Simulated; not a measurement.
# What PBE and CCSD(T) cost for Al4B2

Al4B2 has 6 atoms, and is taken here as neutral and with spin multiplicity 1. A run at the CCSD(T)/def2-TZVPP level (230 basis functions) needed 24 s, on 4 threads of an Intel Xeon Platinum 8581C (Emerald Rapids), building on an earlier run. Every run below took under a minute.

Neighbour distances: Al–Al 2.72 Å, Al–B 2.06 to 2.14 Å, B–B 1.55 Å. Single points, run with an electronic-structure code. Settings: no search from other starts; started from an earlier run. Hardware for each run: 4 threads of an Intel Xeon Platinum 8581C (Emerald Rapids).

| Method | Basis | Energy (hartree) | Correlation energy (hartree) | HOMO–LUMO gap (eV) | Dipole (D) | Wall time | Notes |
| --- | --- | --- | --- | --- | --- | --- | --- |
| PBE-D4 | def2-TZVP (210 functions) | −1018.76244 | – | 1.36 | 1.06 | 1.5 s | also forces |
| r²SCAN-D4 | def2-TZVP (210 functions) | −1019.20391 | – | 1.47 | – | 2.3 s |  |
| HF | def2-TZVP (210 functions) | −1016.90055 | – | 6.47 | – | 1.4 s |  |
| PBE0-D4 | def2-TZVP (210 functions) | −1018.83296 | – | 2.57 | – | 2.4 s |  |
| B2PLYP | def2-TZVP (210 functions) | −1018.82852 | – | – | – | 3.3 s | 22 frozen orbitals |
| MP2 | def2-TZVP (210 functions) | −1017.39062 | −0.49006 | – | – | 2.8 s | 22 frozen orbitals |
| RPA@PBE | def2-TZVP (210 functions) | −1017.68481 | −0.84594 | – | – | 2.5 s | 22 frozen orbitals |
| CCSD(T) | def2-TZVPP (230 functions) | −1017.45888 | −0.55810 | – | – | 24 s | 22 frozen orbitals |

No ratio to PBE-D4/def2-TZVP is drawn for the higher levels, since the runs differ in settings.

The CCSD(T)/def2-TZVPP run was launched with `dft run in.yaml --threads 4 --pin off --events-out ev --progress --plain --max-ram 4787MiB`.

Times are wall-clock times, each measured once on a host shared with other jobs, which makes it rough. The times of the program are those of a development build of December 2026. The results hold for the settings shown, and need not be converged.
